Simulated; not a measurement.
# Timings for CH6GaSi: r²SCAN, CCSD(T) and more

CH6GaSi (SMILES [CH3][GaH][SiH2]) has 9 atoms, and is taken here as neutral and with spin multiplicity 2. A run at the CCSD(T)/def2-SVP level (94 basis functions) finished in 11 s, on 2 threads of an Intel Xeon 6975P-C (Granite Rapids). Every run below took under a minute.

Neighbour distances include: Ga–Si 2.34 Å, Ga–C 1.96 Å, Ga–H 1.57 Å, Si–H 1.49 Å. Single points, run with an electronic-structure code. Settings: unrestricted. Each one ran with 2 threads of an Intel Xeon 6975P-C (Granite Rapids).
- MP2 (def2-TZVPP, 205 functions; 15 frozen orbitals): 4.5 s; energy −2254.04644 hartree, correlation energy −0.52040 hartree
- CCSD(T) (def2-SVP, 94 functions; 15 frozen orbitals): 11 s; energy −2253.63166 hartree, correlation energy −0.49935 hartree

No ratio is drawn from the two times, since the runs differ in settings.

Another geometry was used too. Neighbour distances include: Ga–Si 2.40 Å, Ga–C 2.05 Å, Ga–H 1.64 Å, Si–H 1.49 Å. Single point, computed with an electronic-structure code. Settings: def2-SVP (94 functions); unrestricted; no search from other starts. r²SCAN-D4 took 1.3 s on 2 threads of an Intel Xeon 6975P-C (Granite Rapids). Result: energy −2255.57288 hartree.

The CCSD(T)/def2-SVP run was launched with `dft run input.yaml --threads 2 --pin off --max-ram 4350MiB --events-out events.jsonl --progress --plain --runs-dir runs`.

Each time is the wall time of a single run on a shared host, where other jobs can slow it. The times of the program are those of a development build of December 2026. Unless noted, its times include a search for a lower state from other starts. Results belong to these settings; their convergence is not shown here.
